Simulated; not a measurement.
How long does CCSD(T) take for BOClF?

BOClF has 4 atoms, and is taken here with a charge of −1 and with spin multiplicity 1. A run at the CCSD(T)/def2-TZVPPD level (168 basis functions) needed 11 s, on 2 threads of an AMD EPYC 9R45 (Zen 5). Every run below took under a minute.

Neighbour distances: B–Cl 1.68 Å, B–O 1.22 Å. No bond of normal length joins BOCl and F, which come within 2.36 Å. Single points, computed with an electronic-structure code. Settings: def2-TZVPPD (168 functions). Each run used 2 threads of an AMD EPYC 9R45 (Zen 5).

Method     Energy (hartree)  Correlation energy (hartree)  HOMO–LUMO gap (eV)  Wall time  Notes
PBE-D4     −659.94926        –                             –                   0.60 s
r²SCAN-D4  −660.21132        –                             –                   1.0 s
B3LYP-D4   −660.36371        –                             –                   0.80 s
PBE0-D4    −659.97170        –                             4.73                0.70 s
ωB97M-V    −660.26254        –                             –                   1.9 s
CCSD(T)    −659.50561        −0.84290                      –                   11 s       8 frozen orbitals

On like hardware and at like settings, ωB97M-V took about 1.9 times as long as r²SCAN-D4, and CCSD(T) about 11 times. No ratio to r²SCAN-D4 is drawn for B3LYP-D4 or PBE0-D4, because of a very short run.

The CCSD(T) run was launched with:
    dft run in.yaml --threads 2 --pin off --events-out ev --progress --plain --max-ram 4352MiB

Times are wall-clock times, each measured once on a shared host, where other jobs can slow it. The times of the program are those of a development build of December 2026. Unless noted, its times include a search for a lower state from other starts. Results belong to these settings; their convergence is not shown here.
